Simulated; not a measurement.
# The cost of calculations on C2H8BO2

C2H8BO2 (SMILES C[OH+]B(C)O) has 13 atoms, and is taken here with a charge of +1 and with spin multiplicity 1. A run at the CCSD(T)/def2-SVP level (110 basis functions) finished in 9.6 s, on 2 threads of an Arm Neoverse V2. Every run below took under ten seconds.

Neighbour distances include: C–O 1.47 Å, B–O 1.32 to 1.48 Å, B–C 1.55 Å, O–H 0.97 Å. Single points, run with an electronic-structure code. Each one ran with 2 threads of an Arm Neoverse V2.

| Method | Basis | Energy (hartree) | Correlation energy (hartree) | HOMO–LUMO gap (eV) | Wall time | Notes |
| --- | --- | --- | --- | --- | --- | --- |
| PBE0 | def2-SVPD (170 functions) | −255.68122 | – | 10.14 | 4.2 s | also forces |
| MP2 | def2-TZVPP (267 functions) | −255.68193 | −0.91639 | – | 4.8 s | 5 frozen orbitals |
| CCSD(T) | def2-SVP (110 functions) | −255.27200 | −0.80434 | – | 9.6 s | 5 frozen orbitals |

No ratio to PBE0/def2-SVPD is drawn for MP2/def2-TZVPP or CCSD(T)/def2-SVP, since the runs differ in settings.

Another geometry was used too. Neighbour distances include: C–O 1.45 Å, B–O 1.31 to 1.45 Å, B–C 1.57 Å, O–H 0.96 to 0.97 Å. Single point, run with an electronic-structure code. Settings: def2-SVP (110 functions); no search from other starts. r²SCAN-D4 took 1.4 s on 2 threads of an Arm Neoverse V2. Result: energy −255.80995 hartree.

The CCSD(T)/def2-SVP run was launched with `dft run input.yaml --threads 2 --pin off --max-ram 4350MiB --events-out events.jsonl --progress --plain --runs-dir runs`.

Each time is the wall time of a single run on a shared host, where other jobs can slow it. The program was a development build of December 2026, and later builds may differ in speed. Unless noted, its times include a search for a lower state from other starts. The results hold for the settings shown, and need not be converged.
